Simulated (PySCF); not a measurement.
# Timings for C4H12Al: ωB97X and PBE0

C4H12Al (SMILES C[C](C)(C)[AlH3-]) has 17 atoms, and is taken here with a charge of −1 and with spin multiplicity 1. An NMR calculation at the PBE0/pcSseg-1 level (152 basis functions) needed 13 s in PySCF, on 1 thread of an Arm Neoverse V1. Every run below took under a minute.

Neighbour distances: Al–C 2.06 Å, C–C 1.52 Å, Al–H 1.65 Å, C–H 1.10 to 1.12 Å. NMR calculation, run with PySCF 2.14.0 (with in-house routines). Settings: pcSseg-1 (152 functions); density fitting. PBE0 took 13 s on 1 thread of an Arm Neoverse V1. Result: mean C shielding 156.1 ppm, mean H shielding 29.80 ppm, HOMO–LUMO gap 6.96 eV.

The geometry is the same as above. Single point, run with PySCF 2.14.0 (with in-house routines). Settings: ma-def2-TZVP (253 functions); density fitting. ωB97X-D3(BJ) took 16 s on 1 thread of an Arm Neoverse V1. Result: energy −402.30787 hartree, HOMO–LUMO gap 7.87 eV.

Times are wall-clock times, each measured once on a shared host, where other jobs can slow it. The results hold for the settings shown, and need not be converged.
